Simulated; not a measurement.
Timings for C6H6OSe: r²SCAN, CCSD(T) and more

C6H6OSe (SMILES Cc1c[se]c(C=O)c1) has 14 atoms, and is taken here as neutral and with spin multiplicity 1. A run at the CCSD(T)/def2-SVP level (160 basis functions) finished in 2.5 min, on 2 threads of an Intel Xeon at 2.7 GHz. Every run below took under five minutes.

Neighbour distances: C–Se 1.87 to 1.88 Å, C–O 1.21 Å, C–C 1.38 to 1.51 Å, C–H 1.09 to 1.12 Å. Single points, run with an electronic-structure code. Each run used 2 threads of an Intel Xeon at 2.7 GHz.

Method   Basis                       Energy (hartree)  Correlation energy (hartree)  Wall time  Notes
MP2      def2-TZVPP (349 functions)  −2706.95934       −1.46603                      45 s       16 frozen orbitals
CCSD(T)  def2-SVP (160 functions)    −2706.14821       −1.29795                      2.5 min    16 frozen orbitals

No ratio is drawn from the two times, since the runs differ in settings.

Another geometry was used too. Neighbour distances: C–Se 1.84 to 1.88 Å, C–O 1.21 Å, C–C 1.37 to 1.49 Å, C–H 1.08 to 1.11 Å. Single point, computed with an electronic-structure code. Settings: def2-SVP (160 functions); no search from other starts. r²SCAN-D4 took 5.4 s on 2 threads of an Intel Xeon at 2.7 GHz. Result: energy −2708.31155 hartree, HOMO–LUMO gap 3.35 eV.

The CCSD(T)/def2-SVP run was launched with:
    dft run input.yaml --threads 2 --pin off --max-ram 5220MiB --events-out events.jsonl --progress --plain --runs-dir runs

Each time is the wall time of a single run on a shared host, where other jobs can slow it. The program was a development build of December 2026, and later builds may differ in speed. Unless noted, its times include a search for a lower state from other starts. The results hold for the settings shown, and need not be converged.
